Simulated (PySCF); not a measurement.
# The cost of calculations on C6H7NO

C6H7NO (SMILES N#CC1CCC=CO1) has 15 atoms, and is taken here as neutral and with spin multiplicity 1. A TDDFT calculation at the HSE06/def2-SVPD level (219 basis functions) needed 28 s in PySCF, on 1 thread of an AMD EPYC 9R45 (Zen 5). Every run below took under a minute.

Neighbour distances: C–O 1.36 to 1.42 Å, C–N 1.14 Å, C–C 1.33 to 1.54 Å, C–H 1.08 to 1.10 Å. TDDFT calculations with polarisability, run with PySCF 2.14.0 (with in-house routines). Settings: def2-SVPD (219 functions); density fitting. Hardware for each run: 1 thread of an AMD EPYC 9R45 (Zen 5).

| Method | Lowest singlet excitation (eV) | HOMO–LUMO gap (eV) | Wall time | Notes |
| --- | --- | --- | --- | --- |
| HSE06 | 5.80 | 6.27 | 28 s | 6 singlets; Tamm–Dancoff |
| PBE0 | 5.84 | 7.06 | 19 s | 6 singlets and 2 triplets; also fields on a grid |

No cost ratio is given, since the runs differ in settings.

Each time is the wall time of a single run on a host shared with other jobs, which makes it rough. Results belong to these settings; their convergence is not shown here.
